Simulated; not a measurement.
# The cost of calculations on MoSi32

The system is a supercell of composition MoSi32 with a charge of +1 per cell. A run at the HSE06 level (33 atoms, 1×1×1 shifted k mesh) finished in 26 s, on 8 threads of an AMD EPYC 9R45 (Zen 5), building on an earlier run. Every run below took under a minute.

Cell: 33 atoms, edges of 9.474 Å, angles of 109.5°, 19.84 Å³ per atom. Single points with forces, run with an electronic-structure code. Settings: a 1×1×1 shifted k mesh; spin-polarised; total moment held. Hardware for each run: 8 threads of an AMD EPYC 9R45 (Zen 5).

| Method | Basis | Gap (eV) | Largest force (eV/Å) | Net moment (μB) | Wall time | Notes |
| --- | --- | --- | --- | --- | --- | --- |
| PBE | PAW (an earlier set), 550 eV | 0.20 | 0.016 | 1.00 | 3.9 s |  |
| r²SCAN | PAW (an earlier set), 500 eV | 0.36 | 0.135 | 1.00 | 6.7 s |  |
| HSE06 | PAW (an earlier set), 420 eV | – | 0.194 | – | 26 s | started from an earlier run; also populations, field gradients and analysis of states |

No ratio to PBE is drawn for r²SCAN or HSE06, since the runs differ in settings. At one k point in this cell, the results of HSE06 may be off.

The HSE06 run was launched with `dft run input.yaml --threads 8 --pin off --max-ram 19783MiB --backend cpu --events-out ev --progress --plain --runs-dir out`.

Times are wall-clock times, each measured once on a shared host, where other jobs can slow it. The times of the program are those of a development build of December 2026. With spin, its times can include a search for a lower state. Gaps lie between the cell's highest filled and lowest empty level on the k mesh. The 1×1×1 mesh is coarse, and a denser one would cost more. The results hold for the settings shown, and need not be converged.
